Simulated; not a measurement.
# Timings for C3H12O7SiZr: PBE, CCSD(T) and more

C3H12O7SiZr has 24 atoms, and is taken here as neutral and with spin multiplicity 1. A run at the CCSD(T)/def2-TZVP level (444 basis functions) took 53 s, on one NVIDIA H100 GPU and 4 threads of an AMD EPYC 7R13 (Zen 3).

Neighbour distances include: Zr–Si 3.39 Å, Zr–O 1.92 to 1.98 Å, Si–O 1.63 to 1.65 Å, C–O 1.40 Å. Single points, run with an electronic-structure code. Settings: core potential. Each run used one NVIDIA H100 GPU and 4 threads of an AMD EPYC 7R13 (Zen 3).

| Method | Basis | Energy (hartree) | Dipole (D) | Wall time | Notes |
| --- | --- | --- | --- | --- | --- |
| LDA | def2-TZVPP | −979.27471 | 1.60 | 2.2 s | also forces |
| PBE-D4 | def2-TZVPP | −984.57114 | 1.58 | 2.3 s | also forces |
| B97M-V | def2-TZVPP | −985.19002 | 1.60 | 5.1 s | also forces |
| r²SCAN-D4 | def2-TZVPP | −985.09347 | 1.58 | 2.7 s | also forces |
| B3LYP-D4 | def2-TZVPP | −985.49501 | 1.55 | 3.1 s | also forces |
| PBE0-D4 | def2-TZVPP | −984.58315 | 1.57 | 2.9 s | also forces |
| ωB97M-V | def2-TZVPP | −985.10154 | 1.58 | 5.8 s | also forces |
| PBE-QIDH | def2-TZVPP | −984.34640 | – | 4.5 s |  |
| MP2 | def2-TZVPP | −983.51672 | – | 2.2 s |  |
| CCSD(T) | def2-TZVP (444 functions) | −983.57391 | – | 53 s |  |

No ratio to PBE-D4/def2-TZVPP is drawn for the higher levels, because of different settings or a GPU on a shared host.

Times are wall-clock times, each measured once on a shared host, where other jobs can slow it. Other jobs may have used the GPU too. The program was a development build of December 2026, and later builds may differ in speed. Unless noted, its times include a search for a lower state from other starts. The results hold for the settings shown, and need not be converged.
